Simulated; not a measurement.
# Timings for CHF2GaO: r²SCAN and PBE0

CHF2GaO (SMILES O=[CH][Ga]([F])[F]) has 6 atoms, and is taken here as neutral and with spin multiplicity 3, which need not be its ground state. A run at the PBE0/def2-TZVPD level (220 basis functions) needed 11 s, on 2 threads of an Arm Neoverse V1. Every run below took under a minute.

Neighbour distances: Ga–F 1.76 to 1.77 Å, Ga–C 2.05 Å, C–O 1.20 Å, C–H 1.11 Å. Single point, run with an electronic-structure code. Settings: def2-TZVPD (220 functions); unrestricted. PBE0 took 11 s on 2 threads of an Arm Neoverse V1. Result: energy −2238.01785 hartree.

Another geometry was used too. Neighbour distances: Ga–F 1.77 to 1.78 Å, Ga–C 2.14 Å, C–O 1.17 Å, C–H 1.10 Å. Single point, computed with an electronic-structure code. Settings: def2-SVP (93 functions); unrestricted; no search from other starts. r²SCAN-D4 took 2.9 s on 2 threads of an Arm Neoverse V1. Result: energy −2237.79444 hartree.

The PBE0/def2-TZVPD run was launched with `dft run input.yaml --threads 2 --pin off --max-ram 4350MiB --events-out events.jsonl --progress --plain --runs-dir runs`.

Times are wall-clock times, each measured once on a host shared with other jobs, which makes it rough. The program was a development build of December 2026, and later builds may differ in speed. Unless noted, its times include a search for a lower state from other starts. Results belong to these settings; their convergence is not shown here.
